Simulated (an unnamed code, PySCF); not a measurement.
# C5H4N4 at 3 levels of theory: results, times and hardware

C5H4N4 (SMILES Cc1cc(C#N)nnn1) has 13 atoms, and is taken here as neutral and with spin multiplicity 1.

Neighbour distances: N–N 1.28 to 1.29 Å, C–N 1.14 to 1.34 Å, C–C 1.39 to 1.49 Å, C–H 1.08 to 1.09 Å. Single points, run with the unnamed code. Each run used 4 threads of an Arm Neoverse V2.

| Method | Basis | Energy (hartree) | Wall time | Notes |
| --- | --- | --- | --- | --- |
| r²SCAN-D4 | def2-SVP (146 functions) | −411.30979 | 2.0 s | no search from other starts |
| HF | STO-3G (49 functions) | −404.20585 | 0.20 s |  |

No ratio is drawn from the two times, since the runs differ in settings.

Neighbour distances: N–N 1.28 to 1.29 Å, C–N 1.14 to 1.34 Å, C–C 1.39 to 1.49 Å, C–H 1.08 to 1.09 Å. NMR calculation with field gradients and a triplet excitation, computed with PySCF 2.14.0 (with in-house routines). Settings: pcSseg-1 (173 functions); density fitting; PBE0. Result: mean C shielding 71.2 ppm, mean H shielding 27.56 ppm, HOMO–LUMO gap 4.74 eV.

The r²SCAN-D4/def2-SVP run was launched with `dft run input.yaml --threads 4 --pin off --max-ram 7830MiB --events-out events.jsonl --progress --plain --runs-dir runs`.

Times are wall-clock times, each measured once on a host shared with other jobs, which makes it rough. The unnamed code was a development build of December 2026, and later builds may differ in speed. Unless noted, its times include a search for a lower state from other starts. The results hold for the settings shown, and need not be converged.
